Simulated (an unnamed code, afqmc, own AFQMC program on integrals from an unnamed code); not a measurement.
# What PBE and CCSD(T) cost for C3H8Ga

C3H8Ga has 12 atoms, and is taken here as neutral and with spin multiplicity 2. A run at the CCSD(T)/def2-TZVPP level (253 basis functions) finished in 24 s in the unnamed code, on one NVIDIA H100 GPU and 1 thread of an AMD EPYC 7R13 (Zen 3).

Neighbour distances: Ga–C 2.00 to 2.01 Å, C–C 1.52 Å, C–H 1.10 to 1.11 Å. Single points, computed with the unnamed code. Settings: unrestricted. Hardware for each run: one NVIDIA H100 GPU and 1 thread of an AMD EPYC 7R13 (Zen 3).

| Method | Basis | Energy (hartree) | Correlation energy (hartree) | Wall time | Notes |
| --- | --- | --- | --- | --- | --- |
| PBE | def2-TZVP (189 functions) | −2043.52306 | – | 17 s |  |
| r²SCAN | def2-TZVP (189 functions) | −2043.90134 | – | 14 s |  |
| B3LYP | def2-TZVP (189 functions) | −2044.05070 | – | 15 s |  |
| PBE0 | def2-TZVP (189 functions) | −2043.58596 | – | 19 s |  |
| ωB97M-V | def2-TZVP (189 functions) | −2043.80321 | – | 17 s |  |
| B2PLYP | def2-TZVP (189 functions) | −2043.44709 | – | 11 s | 17 frozen orbitals |
| MP2 | def2-QZVPP (500 functions) | −2042.19767 | −0.63126 | 17 s | 17 frozen orbitals |
| CCSD(T) | def2-TZVPP (253 functions) | −2042.18699 | −0.66635 | 24 s | 17 frozen orbitals |

No ratio to PBE/def2-TZVP is drawn for the higher levels, because of different settings or searches for a lower state.

The geometry is the same as above. Single point, computed with afqmc (an in-house AFQMC program). Settings: def2-SVP (114 functions); unrestricted; 23 correlated electrons; integrals made beforehand. AFQMC/CISD (phaseless, with the CISD trial state; statistical error 0.55 millihartree) result: energy −2041.70181 hartree.

The CCSD(T)/def2-TZVPP run was launched with `dft run in.yaml --threads 1 --pin off --events-out ev --progress --plain --max-ram 24576MiB --backend cuda --devices 0, --max-vram 18GiB`.

Each time is the wall time of a single run on a shared host, where other jobs can slow it. Other jobs may have used the GPU too. The unnamed code was a development build of December 2026, and later builds may differ in speed. Unless noted, its times include a search for a lower state from other starts. Results belong to these settings; their convergence is not shown here.
